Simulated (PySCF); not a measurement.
# How long does r²SCAN take for CeH4O2?

CeH4O2 has 7 atoms, and is taken here with a charge of +2 and with spin multiplicity 1. A run at the r²SCAN level (79 basis functions) took 7.0 s in PySCF, on 2 threads of an Arm Neoverse V1, building on an earlier run.

Neighbour distances: Ce–O 2.57 Å, O–H 0.97 Å. Single points with forces, computed with PySCF 2.14.0. Settings: Ce lcecp-0-SVP with ECP48, O def2-SVP, H def2-SVP (79 functions); density fitting; 2 f electrons in the core, outside the multiplicity; started from an earlier run. Each one ran with 2 threads of an Arm Neoverse V1.

| Method | Energy (hartree) | HOMO–LUMO gap (eV) | Wall time |
| --- | --- | --- | --- |
| revPBE | −178.89942 | 5.98 | 4.4 s |
| r²SCAN | −178.85008 | 7.40 | 7.0 s |

No cost ratio is given, because of a start from an earlier run.

The r²SCAN run was launched with `OMP_NUM_THREADS=2 python run.py`.

Each time is the wall time of a single run on a shared host, where other jobs can slow it. The results hold for the settings shown, and need not be converged.
